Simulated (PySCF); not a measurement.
# The cost of calculations on C4H6O2Si2

C4H6O2Si2 (SMILES C#C[Si](O)(C#C)O[SiH3]) has 14 atoms, and is taken here as neutral and with spin multiplicity 1. An NMR calculation at the PBE0/pcSseg-1 level (180 basis functions) took 24 s in PySCF, on 1 thread of an Arm Neoverse V2. Every run below took under a minute.

Neighbour distances include: Si–O 1.62 to 1.63 Å, Si–C 1.85 to 1.86 Å, C–C 1.20 Å, Si–H 1.46 Å. NMR calculations, run with PySCF 2.14.0 (with in-house routines). Settings: pcSseg-1 (180 functions); density fitting. Each one ran with 1 thread of an Arm Neoverse V2.

| Method | Mean C shielding (ppm) | Mean H shielding (ppm) | HOMO–LUMO gap (eV) | Wall time | Notes |
| --- | --- | --- | --- | --- | --- |
| LC-ωPBE | 93.0 | 28.28 | 12.85 | 42 s | also fields on a grid |
| PBE0 | 94.0 | 28.16 | 7.74 | 24 s | also field gradients |

No cost ratio is given, since the runs differ in settings.

Each time is the wall time of a single run on a shared host, where other jobs can slow it. Results belong to these settings; their convergence is not shown here.
